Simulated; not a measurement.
# GaAl3: results and run times by method

GaAl3 has 4 atoms, and is taken here as neutral and with spin multiplicity 1. A run at the PBE0-D4/def2-TZVPD level (183 basis functions) needed 7.5 s, on 2 threads of an Arm Neoverse V2, building on an earlier run.

Neighbour distances: Ga–Al 2.52 Å, Al–Al 2.55 Å. Single points, run with an electronic-structure code. Settings: def2-TZVPD (183 functions); no search from other starts; started from an earlier run. Hardware for each run: 2 threads of an Arm Neoverse V2.

| Method | Energy (hartree) | HOMO–LUMO gap (eV) | Wall time |
| --- | --- | --- | --- |
| PBE-D4 | −2651.42494 | – | 4.1 s |
| r²SCAN-D4 | −2651.99867 | – | 7.0 s |
| PBE0-D4 | −2651.50727 | 1.22 | 7.5 s |

No ratio to PBE-D4 is drawn for r²SCAN-D4 or PBE0-D4, because of a start from an earlier run.

The PBE0-D4 run was launched with `dft run in.yaml --threads 2 --pin off --events-out ev --progress --plain --max-ram 4352MiB`.

Each time is the wall time of a single run on a host shared with other jobs, which makes it rough. The times of the program are those of a development build of December 2026. The results hold for the settings shown, and need not be converged.
